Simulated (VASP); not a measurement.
# The cost of calculations on Ca8SiH2F16

The system is a slab of composition Ca8SiH2F16. A run at the r²SCAN-D3(BJ) level (27 atoms, 2×2×1 k mesh) took 4.7 min in VASP, on one NVIDIA H100 GPU and 1 MPI rank on an AMD EPYC 7R13 (Zen 3).

Cell: 27 atoms, edges of 5.407, 5.407 and 20.462 Å, angles of 90°. Single point with forces and stress, run with VASP 6.6.1. Settings: plane waves to 580 eV with PAW (Ca_sv, F, H, Si); a 2×2×1 k mesh; no spin polarisation. r²SCAN-D3(BJ) took 4.7 min on one NVIDIA H100 GPU and 1 MPI rank on an AMD EPYC 7R13 (Zen 3). Result: no gap, largest force 0.229 eV/Å.

The time of r²SCAN-D3(BJ) includes a first step with PBE, which took 67 s. A busy host probably lengthened the run of r²SCAN-D3(BJ).

Another structure of this composition: 27 atoms, edges of 7.501, 5.304 and 17.626 Å, angles of 90°. Single point with forces, stress and fields on a grid, run with VASP 6.6.1. Settings: plane waves to 520 eV with PAW (Ca_sv, F, H, Si); a 2×2×1 k mesh; no spin polarisation. PBE took 12 min with 1 MPI rank on an AMD EPYC (Zen 5). Result: gap 2.18 eV, largest force 0.895 eV/Å.

The forces show that the atoms are well away from equilibrium.

Each step of the r²SCAN-D3(BJ) run was launched with `mpirun -np 1 vasp_std > vasp.out`.

Times are wall-clock times, each measured once on a shared host, where other jobs can slow it. Other jobs may have used the GPU too. Gaps lie between the cell's highest filled and lowest empty level on the k mesh. The 2×2×1 mesh is coarse, and a denser one would cost more. The results hold for the settings shown, and need not be converged.
